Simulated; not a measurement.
# AlSiPH7: results and run times by method

AlSiPH7 (SMILES [AlH][PH2].[SiH4]) has 10 atoms, and is taken here as neutral and with spin multiplicity 2. A run at the MP2/def2-TZVPP level (224 basis functions) needed 9.0 s, on 2 threads of an Intel Xeon Platinum 8259CL (Cascade Lake).

Neighbour distances: Al–P 2.40 Å, P–H 1.44 Å, Si–H 1.49 to 1.53 Å, Al–H 1.62 Å. No bond of normal length joins AlPH3 and SiH4, which come within 2.15 Å. Single points, computed with an electronic-structure code. Settings: unrestricted. Hardware for each run: 2 threads of an Intel Xeon Platinum 8259CL (Cascade Lake).
- PBE0 (def2-TZVPD, 192 functions; also forces): 14 s; energy −877.07041 hartree, dipole 2.24 D
- MP2 (def2-TZVPP, 224 functions; 15 frozen orbitals): 9.0 s; energy −876.01198 hartree, correlation energy −0.37033 hartree
- CCSD(T) (def2-SVP, 89 functions; 15 frozen orbitals): 9.3 s; energy −875.69956 hartree, correlation energy −0.36621 hartree

No ratio to PBE0/def2-TZVPD is drawn for MP2/def2-TZVPP or CCSD(T)/def2-SVP, since the runs differ in settings.

Another geometry was used too. Neighbour distances: Al–P 2.36 Å, P–H 1.40 Å, Si–H 1.48 Å, Al–H 1.59 Å. No bond of normal length joins AlPH3 and SiH4, which come within 2.57 Å. Single point, run with an electronic-structure code. Settings: def2-SVP (89 functions); unrestricted; no search from other starts. r²SCAN-D4 took 3.6 s on 2 threads of an Intel Xeon Platinum 8259CL (Cascade Lake). Result: energy −877.04088 hartree.

The MP2/def2-TZVPP run was launched with `dft run input.yaml --threads 2 --pin off --max-ram 4350MiB --events-out events.jsonl --progress --plain --runs-dir runs`.

Each time is the wall time of a single run on a host shared with other jobs, which makes it rough. The times of the program are those of a development build of December 2026. Unless noted, its times include a search for a lower state from other starts. The results hold for the settings shown, and need not be converged.
